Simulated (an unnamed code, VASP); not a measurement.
# Timings for K3AlCl6: r²SCAN

The system is a crystal of composition K3AlCl6. A relaxation of cell and atoms at the r²SCAN+rVV10 level (10 atoms, 4×4×4 k mesh) finished in 2.0 h in VASP, with 1 MPI rank on an AMD EPYC (Zen 5).

Starting cell: 10 atoms, space group I4/mmm, edges of 7.600 Å, angles of 119.6°, 119.6° and 90.7°, 31.22 Å³ per atom. Relaxation of cell and atoms, run with VASP 6.6.1. Settings: plane waves to 550 eV with PAW (Al, Cl, K_sv); a 4×4×4 k mesh; no spin polarisation. r²SCAN+rVV10 took 2.0 h with 1 MPI rank on an AMD EPYC (Zen 5). Result: relaxed volume 30.91 Å³/atom, gap 4.65 eV.

The time of r²SCAN+rVV10 includes a first relaxation with PBE, which took 26 min.

Starting cell: 10 atoms, space group I4/mmm, edges of 7.476 Å, angles of 119.3°, 119.3° and 91.2°, 29.84 Å³ per atom. Relaxation of cell and atoms, run with the unnamed code. Further output: fields on a grid. Settings: plane waves to 420 eV with PAW; a 4×4×4 k mesh; no spin polarisation. PBEsol result: relaxed volume 31.22 Å³/atom, gap 4.07 eV.

Each step of the r²SCAN+rVV10 run was launched with `mpirun -np 1 vasp_std > vasp.out`.

Times are wall-clock times, each measured once on a shared host, where other jobs can slow it. Gaps are read on the k mesh, which can miss the band edges. Results belong to these settings; their convergence is not shown here.
